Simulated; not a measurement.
# Timings for C3H7F3O3Sn: PBE, CCSD(T) and more

C3H7F3O3Sn has 17 atoms, and is taken here as neutral and with spin multiplicity 1. A run at the CCSD(T)/def2-TZVPP level took 34 s, on one NVIDIA H100 GPU and 4 threads of an AMD EPYC 7R13 (Zen 3). Every run below took under a minute.

Neighbour distances include: Sn–O 1.97 to 1.98 Å, Sn–C 2.14 Å, C–F 1.33 to 1.35 Å, C–C 1.50 to 1.52 Å. Single points, run with an electronic-structure code. Settings: def2-TZVPP; core potential.

| Method | Energy (hartree) | Dipole (D) | Wall time | Hardware | Notes |
| --- | --- | --- | --- | --- | --- |
| LDA | −853.49232 | 1.60 | 2.4 s | 8 threads, Intel Xeon 6975P-C (Granite Rapids) | also forces |
| PBE-D4 | −857.75015 | 1.56 | 4.2 s | 8 threads, Intel Xeon 6975P-C (Granite Rapids) | also forces |
| B97M-V | −858.23651 | 1.53 | 9.7 s | 8 threads, Intel Xeon 6975P-C (Granite Rapids) | also forces |
| r²SCAN-D4 | −858.19937 | 1.61 | 6.9 s | 8 threads, Intel Xeon 6975P-C (Granite Rapids) | also forces |
| B3LYP-D4 | −858.50232 | 1.65 | 8.9 s | 8 threads, Intel Xeon 6975P-C (Granite Rapids) | also forces |
| PBE0-D4 | −857.76257 | 1.63 | 9.3 s | 8 threads, Intel Xeon 6975P-C (Granite Rapids) | also forces |
| ωB97M-V | −858.17931 | 1.62 | 15 s | 8 threads, Intel Xeon 6975P-C (Granite Rapids) | also forces |
| B2PLYP | −857.79482 | – | 9.0 s | 8 threads, Intel Xeon 6975P-C (Granite Rapids) |  |
| MP2 | −856.59856 | – | 13 s | 8 threads, Intel Xeon 6975P-C (Granite Rapids) |  |
| CCSD(T) | −856.69449 | – | 34 s | 1 × NVIDIA H100 + 4 threads, AMD EPYC 7R13 (Zen 3) |  |

On like hardware and at like settings, r²SCAN-D4 took about 1.6 times as long as PBE-D4, and ωB97M-V about 3.7 times. No ratio to PBE-D4 is drawn for B2PLYP, MP2 or CCSD(T), since the runs differ in hardware or settings.

The MP2 run was launched with `dft run input.yaml --threads 8 --pin off --max-ram 18432MiB --backend cpu --events-out ev --progress --plain --runs-dir out`.

Times are wall-clock times, each measured once on a host shared with other jobs, which makes it rough. Other jobs may have used the GPU too. The program was a development build of December 2026, and later builds may differ in speed. Unless noted, its times include a search for a lower state from other starts. The results hold for the settings shown, and need not be converged.
